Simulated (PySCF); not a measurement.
# What ωB97X-D and PBE0 cost for C6H8Al

C6H8Al (SMILES [AlH3-][c]1ccccc1) has 15 atoms, and is taken here with a charge of −1 and with spin multiplicity 1. A TDDFT calculation at the PBE0/def2-SVPD level (208 basis functions) took 29 s in PySCF, on 1 thread of an Arm Neoverse V1. Every run below took under a minute.

Neighbour distances: Al–C 2.06 Å, C–C 1.38 to 1.40 Å, Al–H 1.61 to 1.62 Å, C–H 1.09 Å. TDDFT calculation with polarisability, computed with PySCF 2.14.0 (with in-house routines). Settings: def2-SVPD (208 functions); density fitting. PBE0 (6 singlets and 2 triplets) took 29 s on 1 thread of an Arm Neoverse V1. Result: lowest singlet excitation 5.02 eV, HOMO–LUMO gap 6.10 eV.

Another geometry was used too. Neighbour distances: Al–C 2.04 Å, C–C 1.40 to 1.41 Å, Al–H 1.64 to 1.65 Å, C–H 1.09 to 1.10 Å. TDDFT calculation with polarisability, computed with PySCF 2.14.0 (with in-house routines). Settings: def2-SVPD (208 functions); density fitting; continuum solvent, tetrahydrofuran. ωB97X-D (6 singlets) took 23 s on 1 thread of an Intel Xeon 6975P-C (Granite Rapids). Result: lowest singlet excitation 5.37 eV, HOMO–LUMO gap 10.06 eV.

Each time is the wall time of a single run on a host shared with other jobs, which makes it rough. The results hold for the settings shown, and need not be converged.
